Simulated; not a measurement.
How long does B3LYP take for CH5GeI?

CH5GeI has 8 atoms, and is taken here with a charge of −1 and with spin multiplicity 2. A run at the B3LYP-D4/def2-SVP level (97 basis functions) took 2.8 s, on 4 threads of an Arm Neoverse V2. Every run below took under ten seconds.

Neighbour distances: Ge–I 2.53 Å, Ge–C 1.94 Å, Ge–H 1.54 Å, C–H 1.10 Å. Single points with forces, run with an electronic-structure code. Settings: unrestricted; core potential. Hardware for each run: 4 threads of an Arm Neoverse V2.

Method    Basis                      Energy (hartree)  Wall time  Notes
B3LYP-D4  def2-SVP (97 functions)    −2415.67428       2.8 s
r²SCAN50  def2-TZVP (159 functions)  −2433.01902       9.0 s      scalar-relativistic

No ratio is drawn from the two times, since the runs differ in settings.

The B3LYP-D4/def2-SVP run was launched with:
    dft run in.yaml --threads 4 --pin off --events-out ev --progress --plain --max-ram 3916MiB

Times are wall-clock times, each measured once on a shared host, where other jobs can slow it. The times of the program are those of a development build of December 2026. Unless noted, its times include a search for a lower state from other starts. The results hold for the settings shown, and need not be converged.
